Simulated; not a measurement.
# CH7BSiSn at 2 levels of theory: results, times and hardware

CH7BSiSn (SMILES C[BH][SnH]=[SiH2]) has 11 atoms, and is taken here as neutral and with spin multiplicity 1. A run at the r²SCAN-D4/def2-SVP level (107 basis functions) took 1.8 s, on 2 threads of an Arm Neoverse V2. Every run below took under ten seconds.

Neighbour distances include: Sn–Si 2.48 Å, B–Sn 2.34 Å, B–C 1.57 Å, Sn–H 1.76 Å. Single points, run with an electronic-structure code. Each one ran with 2 threads of an Arm Neoverse V2.

| Method | Basis | Energy (hartree) | Wall time | Notes |
| --- | --- | --- | --- | --- |
| r²SCAN-D4 | def2-SVP (107 functions) | −570.73619 | 1.8 s | no search from other starts; core potential |
| HF | STO-3G (53 functions) | −6314.63889 | 0.36 s |  |

No ratio is drawn from the two times, since the runs differ in settings.

The r²SCAN-D4/def2-SVP run was launched with `dft run input.yaml --threads 2 --pin off --max-ram 4350MiB --events-out events.jsonl --progress --plain --runs-dir runs`.

Times are wall-clock times, each measured once on a shared host, where other jobs can slow it. The program was a development build of December 2026, and later builds may differ in speed. Unless noted, its times include a search for a lower state from other starts. Results belong to these settings; their convergence is not shown here.
